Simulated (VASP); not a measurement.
Timings for Rb3ScV2O8: PBE and r²SCAN

The system is a crystal of composition Rb3ScV2O8. A run at the r²SCAN level (14 atoms, 4×4×3 k mesh) took 13 min in VASP, with 1 MPI rank on an Intel Xeon 6975P-C (Granite Rapids).

Cell: 14 atoms, space group P-3m1, edges of 5.929, 5.929 and 7.908 Å, angles of 90°, 90° and 120°, 17.20 Å³ per atom. Single points with forces, stress and field gradients, run with VASP 6.6.1. Settings: plane waves to 520 eV with PAW (O, Rb_sv, Sc_sv, V_sv); a 4×4×3 k mesh; no spin polarisation. Each one ran with 1 MPI rank on an Intel Xeon 6975P-C (Granite Rapids).

Method  Gap (eV)  Pressure (GPa)  Largest force (eV/Å)  Wall time
PBE     2.93      −2.0            0.758                 3.9 min
r²SCAN  3.30      −4.8            1.144                 13 min

On like hardware and at like settings, r²SCAN took about 3.5 times as long as PBE. From PBE to r²SCAN the gap goes from 2.93 to 3.30 eV. The forces show that the atoms are well away from equilibrium.

The r²SCAN run was launched with:
    mpirun -np 1 vasp_std > vasp.out

Times are wall-clock times, each measured once on a host shared with other jobs, which makes it rough. Gaps are read on the k mesh, which can miss the band edges. The results hold for the settings shown, and need not be converged.
